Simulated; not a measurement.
How long does CCSD(T) take for C4H4ClF?

C4H4ClF (SMILES C#CC(F)CCl) has 10 atoms, and is taken here as neutral and with spin multiplicity 1. A run at the CCSD(T)/def2-TZVPP level (253 basis functions) needed 3.9 min, on 4 threads of an Arm Neoverse V1. Every run below took under five minutes.

Neighbour distances: C–Cl 1.77 Å, C–F 1.39 Å, C–C 1.20 to 1.52 Å, C–H 1.06 to 1.10 Å. Single points, run with an electronic-structure code. Each run used 4 threads of an Arm Neoverse V1.

Method     Basis                       Energy (hartree)  Correlation energy (hartree)  HOMO–LUMO gap (eV)  Dipole (D)  Wall time  Notes
PBE-D4     def2-TZVPP (253 functions)  −714.43163        –                             5.81                0.28        2.9 s      also forces
r²SCAN-D4  def2-TZVPP (253 functions)  −714.74586        –                             6.35                0.30        6.0 s      also forces
B3LYP-D4   def2-TZVPP (253 functions)  −714.94320        –                             7.69                0.34        6.0 s      also forces
PBE0-D4    def2-TZVPP (253 functions)  −714.48026        –                             8.17                –           3.6 s
ωB97X-V    def2-TZVPP (253 functions)  −714.76499        –                             12.85               –           8.5 s
B2PLYP     def2-TZVPP (253 functions)  −714.59232        –                             –                   –           7.0 s      10 frozen orbitals
MP2        def2-QZVPP (475 functions)  −713.95671        −1.15542                      –                   –           27 s       10 frozen orbitals
CCSD(T)    def2-TZVPP (253 functions)  −713.93378        −1.15591                      –                   –           3.9 min    10 frozen orbitals

At the same numerical settings on the same kind of machine, r²SCAN-D4/def2-TZVPP took about 2.1 times as long as PBE-D4/def2-TZVPP, and B3LYP-D4/def2-TZVPP about 2.1 times. No ratio to PBE-D4/def2-TZVPP is drawn for the other higher levels, since the runs differ in settings.

The CCSD(T)/def2-TZVPP run was launched with:
    dft run in.yaml --threads 4 --pin off --events-out ev --progress --plain --max-ram 10444MiB

Each time is the wall time of a single run on a host shared with other jobs, which makes it rough. The program was a development build of December 2026, and later builds may differ in speed. Unless noted, its times include a search for a lower state from other starts. The results hold for the settings shown, and need not be converged.
